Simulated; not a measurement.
# What r²SCAN and CCSD(T) cost for CH3F3SSn

CH3F3SSn (SMILES FC[S][SnH]([F])[F]) has 9 atoms, and is taken here as neutral and with spin multiplicity 1. A run at the CCSD(T)/def2-SVP level (115 basis functions) needed 18 s, on 2 threads of an AMD EPYC 9B14 (Zen 4). Every run below took under a minute.

Neighbour distances include: Sn–S 2.40 Å, Sn–F 1.93 Å, C–S 1.82 Å, C–F 1.37 Å. Single points, computed with an electronic-structure code. Settings: core potential. Each run used 2 threads of an AMD EPYC 9B14 (Zen 4).
- MP2 (def2-TZVPP, 258 functions; 13 frozen orbitals): 6.6 s; energy −950.45976 hartree, correlation energy −1.41328 hartree
- CCSD(T) (def2-SVP, 115 functions; 13 frozen orbitals): 18 s; energy −949.45447 hartree, correlation energy −0.99181 hartree

No cost ratio is given, since the runs differ in settings.

Another geometry was used too. Neighbour distances include: Sn–S 2.40 Å, Sn–F 1.98 Å, C–S 1.85 Å, C–F 1.35 Å. Single point, computed with an electronic-structure code. Settings: def2-SVP (115 functions); no search from other starts; core potential. r²SCAN-D4 took 1.8 s on 2 threads of an AMD EPYC 9B14 (Zen 4). Result: energy −951.49121 hartree, HOMO–LUMO gap 3.81 eV.

The CCSD(T)/def2-SVP run was launched with `dft run input.yaml --threads 2 --pin off --max-ram 5220MiB --events-out events.jsonl --progress --plain --runs-dir runs`.

Times are wall-clock times, each measured once on a host shared with other jobs, which makes it rough. The program was a development build of December 2026, and later builds may differ in speed. Unless noted, its times include a search for a lower state from other starts. The results hold for the settings shown, and need not be converged.
